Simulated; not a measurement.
# What HF and r²SCAN cost for C2H4InLi

C2H4InLi has 8 atoms, and is taken here as neutral and with spin multiplicity 1. A run at the r²SCAN-D4/def2-SVP level (83 basis functions) took 1.8 s, on 2 threads of an Arm Neoverse V1. Every run below took under ten seconds.

Neighbour distances include: In–C 2.31 Å, Li–In 3.11 Å, C–C 1.34 Å, Li–C 2.22 to 2.24 Å. Single points, computed with an electronic-structure code. Hardware for each run: 2 threads of an Arm Neoverse V1.

| Method | Basis | Energy (hartree) | Wall time | Notes |
| --- | --- | --- | --- | --- |
| r²SCAN-D4 | def2-SVP (83 functions) | −276.13185 | 1.8 s | no search from other starts; core potential |
| HF | STO-3G (46 functions) | −5767.25196 | 0.36 s |  |

No cost ratio is given, since the runs differ in settings.

The r²SCAN-D4/def2-SVP run was launched with `dft run input.yaml --threads 2 --pin off --max-ram 4350MiB --events-out events.jsonl --progress --plain --runs-dir runs`.

Each time is the wall time of a single run on a shared host, where other jobs can slow it. The program was a development build of December 2026, and later builds may differ in speed. Unless noted, its times include a search for a lower state from other starts. The results hold for the settings shown, and need not be converged.
